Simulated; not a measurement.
# Timings for C3H5F2In: HF and r²SCAN

C3H5F2In has 11 atoms, and is taken here as neutral and with spin multiplicity 1. A run at the r²SCAN-D4/def2-SVP level (121 basis functions) took 3.3 s, on 2 threads of an Arm Neoverse V1.

Neighbour distances: In–C 2.40 Å, C–F 1.37 to 1.38 Å, C–C 1.51 to 1.54 Å, C–H 1.09 to 1.10 Å. Single points, computed with an electronic-structure code. Hardware for each run: 2 threads of an Arm Neoverse V1.

| Method | Basis | Energy (hartree) | HOMO–LUMO gap (eV) | Wall time | Notes |
| --- | --- | --- | --- | --- | --- |
| r²SCAN-D4 | def2-SVP (121 functions) | −506.81498 | 2.92 | 3.3 s | no search from other starts; core potential |
| HF | STO-3G (57 functions) | −5994.04616 | – | 0.59 s |  |

No cost ratio is given, since the runs differ in settings.

The r²SCAN-D4/def2-SVP run was launched with `dft run input.yaml --threads 2 --pin off --max-ram 5220MiB --events-out events.jsonl --progress --plain --runs-dir runs`.

Each time is the wall time of a single run on a shared host, where other jobs can slow it. The program was a development build of December 2026, and later builds may differ in speed. Unless noted, its times include a search for a lower state from other starts. The results hold for the settings shown, and need not be converged.
